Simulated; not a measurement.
# The cost of calculations on C2H10GaNO2Si

C2H10GaNO2Si has 17 atoms, and is taken here as neutral and with spin multiplicity 1. A run at the CCSD(T)/def2-TZVPP level (385 basis functions) finished in 18 s, on one NVIDIA H100 GPU and 2 threads of an AMD EPYC 7R13 (Zen 3). Every run below took under a minute.

Neighbour distances include: Ga–O 1.78 Å, Ga–N 1.81 Å, Si–O 1.65 Å, C–N 1.44 Å. Single points, computed with an electronic-structure code. Hardware for each run: one NVIDIA H100 GPU and 2 threads of an AMD EPYC 7R13 (Zen 3).

| Method | Basis | Energy (hartree) | Correlation energy (hartree) | Wall time | Notes |
| --- | --- | --- | --- | --- | --- |
| PBE | def2-TZVP (300 functions) | −2501.21834 | – | 3.3 s | unrestricted |
| r²SCAN | def2-TZVP (300 functions) | −2501.81833 | – | 3.9 s | unrestricted |
| HF | def2-SVP (170 functions) | −2497.46568 | – | 2.6 s | unrestricted |
| B3LYP | def2-TZVP (300 functions) | −2502.08870 | – | 4.2 s | unrestricted |
| PBE0 | def2-TZVP (300 functions) | −2501.30579 | – | 4.9 s | unrestricted |
| ωB97M-V | def2-TZVP (300 functions) | −2501.76678 | – | 11 s | unrestricted |
| B2PLYP | def2-TZVP (300 functions) | −2501.25511 | – | 6.5 s | 24 frozen orbitals; unrestricted |
| MP2 | def2-QZVPP (744 functions) | −2499.56365 | −1.33721 | 9.5 s | 24 frozen orbitals |
| CCSD(T) | def2-TZVPP (385 functions) | −2499.50917 | −1.34683 | 18 s | 24 frozen orbitals |

No ratio to PBE/def2-TZVP is drawn for the higher levels, because of different settings or searches for a lower state.

The CCSD(T)/def2-TZVPP run was launched with `dft run in.yaml --threads 2 --pin off --events-out ev --progress --plain --max-ram 34560MiB --backend cuda --devices 0, --max-vram 37GiB`.

Times are wall-clock times, each measured once on a shared host, where other jobs can slow it. Other jobs may have used the GPU too. The program was a development build of December 2026, and later builds may differ in speed. Unless noted, its times include a search for a lower state from other starts. Results belong to these settings; their convergence is not shown here.
